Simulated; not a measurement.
What HF and r²SCAN cost for CH3InSi

CH3InSi has 6 atoms, and is taken here as neutral and with spin multiplicity 3, which need not be its ground state. A run at the r²SCAN-D4/def2-SVP level (73 basis functions) needed 2.4 s, on 2 threads of an Arm Neoverse V2.

Neighbour distances: In–Si 1.69 Å, In–C 1.56 Å, In–H 1.44 to 1.46 Å. Single points, computed with an electronic-structure code. Settings: unrestricted. Each run used 2 threads of an Arm Neoverse V2.

Method     Basis                    Energy (hartree)  Wall time  Notes
r²SCAN-D4  def2-SVP (73 functions)  −518.34791        2.4 s      no search from other starts; core potential
HF         STO-3G (44 functions)    −6006.64147       4.2 s

No cost ratio is given, since the runs differ in settings. ⟨S²⟩ of the unrestricted determinant reaches 3.30, against 2.00 for a pure spin state.

The r²SCAN-D4/def2-SVP run was launched with:
    dft run input.yaml --threads 2 --pin off --max-ram 4350MiB --events-out events.jsonl --progress --plain --runs-dir runs

Each time is the wall time of a single run on a host shared with other jobs, which makes it rough. The times of the program are those of a development build of December 2026. Unless noted, its times include a search for a lower state from other starts. The results hold for the settings shown, and need not be converged.
